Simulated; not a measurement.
# How long does CCSD(T) take for C3H11AlOSi?

C3H11AlOSi (SMILES C[Si](C)(C)[O][AlH2]) has 17 atoms, and is taken here as neutral and with spin multiplicity 1. A run at the CCSD(T)/def2-SVP level (147 basis functions) finished in 26 s, on 4 threads of an Arm Neoverse V2. Every run below took under a minute.

Neighbour distances include: Si–O 1.64 Å, Al–O 1.67 Å, Si–C 1.87 Å, Al–H 1.58 Å. Single points, computed with an electronic-structure code. Hardware for each run: 4 threads of an Arm Neoverse V2.

| Method | Basis | Energy (hartree) | Correlation energy (hartree) | HOMO–LUMO gap (eV) | Dipole (D) | Wall time | Notes |
| --- | --- | --- | --- | --- | --- | --- | --- |
| BLYP-D4 | def2-TZVPP (362 functions) | −728.25123 | – | 4.72 | – | 5.0 s |  |
| revPBE-D4 | def2-TZVPP (362 functions) | −728.16784 | – | 4.77 | – | 4.6 s |  |
| B97M-V | def2-TZVPP (362 functions) | −728.17748 | – | 5.21 | – | 20 s |  |
| r²SCAN-D4 | def2-TZVPP (362 functions) | −728.15526 | – | 5.40 | 0.57 | 12 s | also forces |
| HSE06-D4 | def2-TZVPP (362 functions) | −727.83074 | – | 6.05 | – | 8.5 s |  |
| PBE0-D4 | def2-TZVPP (362 functions) | −727.85589 | – | 6.82 | – | 8.0 s |  |
| r²SCANh | def2-TZVPP (362 functions) | −728.14035 | – | – | – | 12 s |  |
| PBE-QIDH | def2-TZVPP (362 functions) | −727.65238 | – | – | – | 15 s | 14 frozen orbitals |
| MP2 | def2-TZVPP (362 functions) | −726.93911 | −0.97294 | – | – | 10 s | 14 frozen orbitals |
| RPA@PBE | def2-TZVPP (362 functions) | −727.56001 | −1.66294 | – | – | 16 s | 14 frozen orbitals |
| CCSD(T) | def2-SVP (147 functions) | −726.42016 | −0.87537 | – | – | 26 s | 14 frozen orbitals |

At the same numerical settings on the same kind of machine, PBE-QIDH/def2-TZVPP took about 2.9 times as long as BLYP-D4/def2-TZVPP, MP2/def2-TZVPP about 2.0 times and RPA@PBE/def2-TZVPP about 3.2 times. No ratio to BLYP-D4/def2-TZVPP is drawn for r²SCAN-D4/def2-TZVPP or CCSD(T)/def2-SVP, since the runs differ in settings.

The CCSD(T)/def2-SVP run was launched with `dft run in.yaml --threads 4 --pin off --events-out ev --progress --plain --max-ram 11315MiB`.

Each time is the wall time of a single run on a host shared with other jobs, which makes it rough. The times of the program are those of a development build of December 2026. Unless noted, its times include a search for a lower state from other starts. The results hold for the settings shown, and need not be converged.
